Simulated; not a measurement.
# How long does CCSD(T) take for C3H9AlF2Si?

C3H9AlF2Si (SMILES C[Si](C)(C)[Al]([F])[F]) has 16 atoms, and is taken here as neutral and with spin multiplicity 1. A run at the CCSD(T)/def2-TZVPP level (365 basis functions) took 12 s, on one NVIDIA H100 GPU and 2 threads of an AMD EPYC 7R13 (Zen 3). Every run below took under a minute.

Neighbour distances: Al–Si 2.45 Å, Al–F 1.65 Å, Si–C 1.88 Å, C–H 1.09 Å. Single points, run with an electronic-structure code. Hardware for each run: one NVIDIA H100 GPU and 2 threads of an AMD EPYC 7R13 (Zen 3).

| Method | Basis | Energy (hartree) | Correlation energy (hartree) | HOMO–LUMO gap (eV) | Dipole (D) | Wall time | Notes |
| --- | --- | --- | --- | --- | --- | --- | --- |
| LDA | def2-TZVPP (365 functions) | −847.07022 | – | 4.61 | – | 1.9 s |  |
| revPBE-D4 | def2-TZVPP (365 functions) | −851.50807 | – | 4.75 | – | 1.9 s |  |
| B97M-V | def2-TZVPP (365 functions) | −851.49912 | – | 4.99 | – | 2.8 s |  |
| r²SCAN-D4 | def2-TZVPP (365 functions) | −851.49378 | – | 5.12 | 3.17 | 2.6 s | also forces |
| HSE06-D4 | def2-TZVPP (365 functions) | −851.10405 | – | 5.81 | – | 2.4 s |  |
| PBE0-D4 | def2-TZVPP (365 functions) | −851.13332 | – | 6.57 | – | 2.2 s |  |
| r²SCAN0-D4 | def2-TZVPP (365 functions) | −851.45080 | – | 6.82 | – | 2.6 s |  |
| PBE-QIDH | def2-TZVPP (365 functions) | −850.91440 | – | – | – | 3.2 s | 15 frozen orbitals |
| MP2 | def2-QZVPP (695 functions) | −850.28682 | −1.32946 | – | – | 5.5 s | 15 frozen orbitals |
| RPA@PBE | def2-TZVPP (365 functions) | −850.84769 | −2.00376 | – | – | 3.7 s | 15 frozen orbitals |
| CCSD(T) | def2-TZVPP (365 functions) | −850.25567 | −1.33015 | – | – | 12 s | 15 frozen orbitals |

No ratio to LDA/def2-TZVPP is drawn for the higher levels, because of different settings or a GPU on a shared host.

The CCSD(T)/def2-TZVPP run was launched with `dft run in.yaml --threads 2 --pin off --events-out ev --progress --plain --max-ram 20480MiB --backend cuda --devices 0, --max-vram 18GiB`.

Each time is the wall time of a single run on a host shared with other jobs, which makes it rough. Other jobs may have used the GPU too. The program was a development build of December 2026, and later builds may differ in speed. Unless noted, its times include a search for a lower state from other starts. Results belong to these settings; their convergence is not shown here.
